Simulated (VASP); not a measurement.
# What PBE and r²SCAN cost for GdClF

The system is a slab of composition GdClF. A run at the r²SCAN level (3 atoms, 15×15×1 k mesh) took 4.5 h in VASP, with 1 MPI rank on an Intel Xeon.

Cell: 3 atoms, edges of 3.697, 3.697 and 32.000 Å, angles of 90°, 90° and 120°. Single points with forces, stress and populations, run with VASP 6.6.1. Settings: a 15×15×1 k mesh; spin-polarised.

| Method | Basis | Gap (eV) | Largest force (eV/Å) | Net moment (μB) | Wall time | Hardware | Notes |
| --- | --- | --- | --- | --- | --- | --- | --- |
| PBE-D3(BJ) | PAW (Cl, F, Gd), 520 eV | none | 0.023 | 7.35 | 29 min | 1 MPI rank, AMD EPYC (Zen 5) | also fields on a grid |
| r²SCAN | PAW (Cl, F, Gd), 800 eV | 0.13 | 0.476 | 7.98 | 4.5 h | 1 MPI rank, Intel Xeon |  |

No cost ratio is given, since the runs differ in hardware and settings. The time of r²SCAN includes a first step with PBE, which took 72 min.

Each step of the r²SCAN run was launched with `mpirun -np 1 vasp_std > vasp.out`.

Times are wall-clock times, each measured once on a host shared with other jobs, which makes it rough. Gaps lie between the cell's highest filled and lowest empty level on the k mesh. Results belong to these settings; their convergence is not shown here.
